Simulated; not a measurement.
# The cost of calculations on CH7F2NSi2

CH7F2NSi2 (SMILES N[Si](F)(F)C[SiH3]) has 13 atoms, and is taken here as neutral and with spin multiplicity 1. A run at the CCSD(T)/def2-SVP level (127 basis functions) took 17 s, on 2 threads of an Intel Xeon at 2.7 GHz. Every run below took under a minute.

Neighbour distances include: Si–F 1.62 Å, Si–N 1.70 Å, Si–C 1.84 to 1.88 Å, Si–H 1.49 to 1.50 Å. Single points, computed with an electronic-structure code. Each one ran with 2 threads of an Intel Xeon at 2.7 GHz.

| Method | Basis | Energy (hartree) | Correlation energy (hartree) | Wall time | Notes |
| --- | --- | --- | --- | --- | --- |
| MP2 | def2-TZVPP (306 functions) | −874.62556 | −1.13221 | 9.0 s | 14 frozen orbitals |
| CCSD(T) | def2-SVP (127 functions) | −873.85324 | −0.94904 | 17 s | 14 frozen orbitals |

No ratio is drawn from the two times, since the runs differ in settings.

Another geometry was used too. Neighbour distances include: Si–F 1.60 to 1.61 Å, Si–N 1.70 Å, Si–C 1.88 to 1.90 Å, Si–H 1.46 to 1.47 Å. Single point, computed with an electronic-structure code. Settings: def2-SVP (127 functions); no search from other starts. r²SCAN-D4 took 3.3 s on 2 threads of an Intel Xeon at 2.7 GHz. Result: energy −875.31248 hartree.

The CCSD(T)/def2-SVP run was launched with `dft run input.yaml --threads 2 --pin off --max-ram 4350MiB --events-out events.jsonl --progress --plain --runs-dir runs`.

Times are wall-clock times, each measured once on a shared host, where other jobs can slow it. The program was a development build of December 2026, and later builds may differ in speed. Unless noted, its times include a search for a lower state from other starts. Results belong to these settings; their convergence is not shown here.
